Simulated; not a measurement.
# C3H6O5S at 2 levels of theory: results, times and hardware

C3H6O5S (SMILES O=C(O)CCS(=O)(=O)O) has 15 atoms, and is taken here as neutral and with spin multiplicity 3, which need not be its ground state. A run at the PBE0/def2-SVPD level (250 basis functions) finished in 21 s, on 4 threads of an Arm Neoverse V2.

Neighbour distances include: S–O 1.47 to 1.64 Å, C–S 1.83 Å, C–O 1.23 to 1.34 Å, C–C 1.51 to 1.52 Å. Single point, run with an electronic-structure code. Settings: def2-SVPD (250 functions); unrestricted. PBE0 took 21 s on 4 threads of an Arm Neoverse V2. Result: energy −890.89488 hartree.

Another geometry was used too. Neighbour distances include: S–O 1.42 to 1.61 Å, C–S 1.81 Å, C–O 1.20 to 1.33 Å, C–C 1.51 Å. Single point, run with an electronic-structure code. Settings: def2-SVP (160 functions); unrestricted; no search from other starts. r²SCAN-D4 took 5.1 s on 4 threads of an Arm Neoverse V2. Result: energy −891.23084 hartree.

The PBE0/def2-SVPD run was launched with `dft run input.yaml --threads 4 --pin off --max-ram 7830MiB --events-out events.jsonl --progress --plain --runs-dir runs`.

Times are wall-clock times, each measured once on a host shared with other jobs, which makes it rough. The times of the program are those of a development build of December 2026. Unless noted, its times include a search for a lower state from other starts. Results belong to these settings; their convergence is not shown here.
